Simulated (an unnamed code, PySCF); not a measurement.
# C2H9OPSi2: results and run times by method

C2H9OPSi2 (SMILES P[SiH]1CC[SiH2]O1) has 15 atoms, and is taken here as neutral and with spin multiplicity 1. A run at the CCSD(T)/def2-SVP level (141 basis functions) needed 20 s in the unnamed code, on 4 threads of an Arm Neoverse V1.

Neighbour distances include: Si–P 2.28 Å, Si–O 1.70 Å, Si–C 1.91 Å, C–C 1.55 Å. Single points, computed with the unnamed code. Hardware for each run: 4 threads of an Arm Neoverse V1.

| Method | Basis | Energy (hartree) | Correlation energy (hartree) | Wall time | Notes |
| --- | --- | --- | --- | --- | --- |
| MP2 | def2-TZVPP (345 functions) | −1075.61828 | −0.97696 | 11 s | 18 frozen orbitals |
| CCSD(T) | def2-SVP (141 functions) | −1075.00717 | −0.87896 | 20 s | 18 frozen orbitals |

No cost ratio is given, since the runs differ in settings.

Another geometry was used too. Neighbour distances include: Si–P 2.21 Å, Si–O 1.65 to 1.66 Å, Si–C 1.86 to 1.99 Å, C–C 1.53 Å. TDDFT calculation with polarisability, run with PySCF 2.14.0 (with in-house routines). Settings: def2-SVPD (207 functions); density fitting; CAM-B3LYP (5 singlets and 2 triplets). Result: lowest singlet excitation 6.62 eV, HOMO–LUMO gap 9.66 eV.

Another geometry was used too. Neighbour distances include: Si–P 2.23 Å, Si–O 1.64 Å, Si–C 1.91 Å, C–C 1.53 Å. Single point, run with the unnamed code. Settings: def2-SVP (141 functions); no search from other starts. r²SCAN-D4 took 2.4 s on 4 threads of an Arm Neoverse V1. Result: energy −1076.70466 hartree.

The CCSD(T)/def2-SVP run was launched with `dft run input.yaml --threads 4 --pin off --max-ram 7830MiB --events-out events.jsonl --progress --plain --runs-dir runs`.

Times are wall-clock times, each measured once on a shared host, where other jobs can slow it. The unnamed code was a development build of December 2026, and later builds may differ in speed. Unless noted, its times include a search for a lower state from other starts. Results belong to these settings; their convergence is not shown here.
